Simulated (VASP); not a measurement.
# Timings for Co3O4: PBEsol and r²SCAN

The system is a crystal of composition Co3O4. A run at the r²SCAN level (14 atoms, 6×6×6 k mesh) finished in 24 min in VASP, with 1 MPI rank on an Intel Xeon.

Cell: 14 atoms, space group Fd-3m, edges of 5.703 Å, angles of 60°, 9.37 Å³ per atom. Single points with forces, stress and populations, computed with VASP 6.6.1. Settings: spin-polarised.

| Method | Basis | k mesh | Gap (eV) | Pressure (GPa) | Largest force (eV/Å) | Net moment (μB) | Wall time | Hardware | Notes |
| --- | --- | --- | --- | --- | --- | --- | --- | --- | --- |
| PBEsol | PAW (Co, O), 600 eV | 8×8×8 | 0.14 | −7.2 | 0.037 | 6.00 | 17 min | 1 MPI rank, AMD EPYC (Zen 5) | also fields on a grid |
| r²SCAN | PAW (Co, O), 660 eV | 6×6×6 | 1.12 | −1.9 | 0.057 | 6.00 | 24 min | 1 MPI rank, Intel Xeon |  |

No ratio is drawn from the two times, since the runs differ in hardware and settings. The time of r²SCAN includes a first step with PBE, which took 9.0 min.

Each step of the r²SCAN run was launched with `mpirun -np 1 vasp_std > vasp.out`.

Times are wall-clock times, each measured once on a shared host, where other jobs can slow it. Gaps are read on the k mesh, which can miss the band edges. The results hold for the settings shown, and need not be converged.
